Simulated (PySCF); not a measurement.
# C4H10N2P: results and run times by method

C4H10N2P (SMILES CN1C=CN(C)[PH2+]1) has 17 atoms, and is taken here with a charge of +1 and with spin multiplicity 1. An NMR calculation at the PBE0/pcSseg-1 level (176 basis functions) took 47 s in PySCF, on 1 thread of an Arm Neoverse N1.

Neighbour distances include: P–N 1.63 Å, C–N 1.42 to 1.45 Å, C–C 1.33 Å, P–H 1.40 Å. NMR calculations with field gradients and a triplet excitation, run with PySCF 2.14.0 (with in-house routines). Settings: density fitting.
- revPBE (MINI, 49 functions): 9.6 s on 1 thread of an Arm Neoverse V1; mean C shielding 146.1 ppm, mean H shielding 26.04 ppm, HOMO–LUMO gap 3.77 eV
- PBE0 (pcSseg-1, 176 functions): 47 s on 1 thread of an Arm Neoverse N1; mean C shielding 106.8 ppm, mean H shielding 26.66 ppm, HOMO–LUMO gap 4.83 eV

No ratio is drawn from the two times, since the runs differ in hardware and settings.

Times are wall-clock times, each measured once on a host shared with other jobs, which makes it rough. Results belong to these settings; their convergence is not shown here.
